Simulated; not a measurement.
# The cost of calculations on H3TeCl

H3TeCl (SMILES Cl.[TeH2]) has 5 atoms, and is taken here as neutral and with spin multiplicity 1. A run at the CCSD(T)/def2-TZVPPD level (161 basis functions) finished in 28 s, on 2 threads of an Arm Neoverse V2.

Neighbour distances: Te–H 1.66 Å, Cl–H 1.30 Å. No bond of normal length joins HCl and H2Te, which come within 2.68 Å. Single points, run with an electronic-structure code. Settings: core potential. Hardware for each run: 2 threads of an Arm Neoverse V2.

| Method | Basis | Energy (hartree) | Correlation energy (hartree) | HOMO–LUMO gap (eV) | Wall time | Notes |
| --- | --- | --- | --- | --- | --- | --- |
| BLYP-D4 | def2-TZVPPD (161 functions) | −729.98195 | – | – | 1.6 s |  |
| PBE-D4 | def2-TZVPPD (161 functions) | −729.83717 | – | – | 1.4 s |  |
| B97M-V | def2-TZVPPD (161 functions) | −729.90648 | – | – | 5.5 s |  |
| r²SCAN-D4 | def2-TZVPPD (161 functions) | −730.10675 | – | – | 2.5 s |  |
| B3LYP-D4 | def2-TZVPPD (161 functions) | −730.15203 | – | – | 1.9 s |  |
| HSE06-D4 | def2-TZVPPD (161 functions) | −729.88331 | – | – | 1.8 s |  |
| PBE0-D4 | def2-TZVPPD (161 functions) | −729.89346 | – | 6.01 | 1.6 s |  |
| B2PLYP | def2-TZVPPD (161 functions) | −729.72551 | – | – | 3.1 s | 9 frozen orbitals |
| MP2 | def2-QZVPPD (269 functions) | −729.13567 | −0.86864 | – | 5.5 s | 9 frozen orbitals |
| CCSD(T) | def2-TZVPPD (161 functions) | −728.97112 | −0.71824 | – | 28 s | 9 frozen orbitals |

On like hardware and at like settings, PBE0-D4/def2-TZVPPD took about 1.2 times as long as PBE-D4/def2-TZVPPD, B2PLYP/def2-TZVPPD about 2.3 times and CCSD(T)/def2-TZVPPD about 21 times. No ratio to PBE-D4/def2-TZVPPD is drawn for MP2/def2-QZVPPD, since the runs differ in settings.

The CCSD(T)/def2-TZVPPD run was launched with `dft run in.yaml --threads 2 --pin off --events-out ev --progress --plain --max-ram 5222MiB`.

Each time is the wall time of a single run on a shared host, where other jobs can slow it. The times of the program are those of a development build of December 2026. Unless noted, its times include a search for a lower state from other starts. The results hold for the settings shown, and need not be converged.
